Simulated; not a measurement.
# The cost of calculations on Lu2RuCo

The system is a crystal of composition Lu2RuCo. A relaxation of cell and atoms at the r²SCAN level (4 atoms, 12×12×12 k mesh) needed 4.2 min, on 1 thread of an Arm Neoverse V2. Every run below took under five minutes.

Starting cell: 4 atoms, space group Fm-3m, edges of 4.681 Å, angles of 60°, 18.13 Å³ per atom. Relaxations of cell and atoms, run with an electronic-structure code. Settings: a 12×12×12 k mesh; no spin polarisation. Each one ran with 1 thread of an Arm Neoverse V2.

| Method | Basis | Relaxed volume (Å³/atom) | Gap (eV) | Wall time |
| --- | --- | --- | --- | --- |
| PBE | PAW, 420 eV | 17.99 | none | 92 s |
| r²SCAN | PAW, 500 eV | 17.55 | none | 4.2 min |

No ratio is drawn from the two times, since the runs differ in settings.

The r²SCAN run was launched with `dft run input.yaml --threads 1 --pin off --max-ram 2560MiB --backend cpu --events-out ev --progress --plain --runs-dir out`.

Times are wall-clock times, each measured once on a host shared with other jobs, which makes it rough. The times of the program are those of a development build of December 2026. The results hold for the settings shown, and need not be converged.
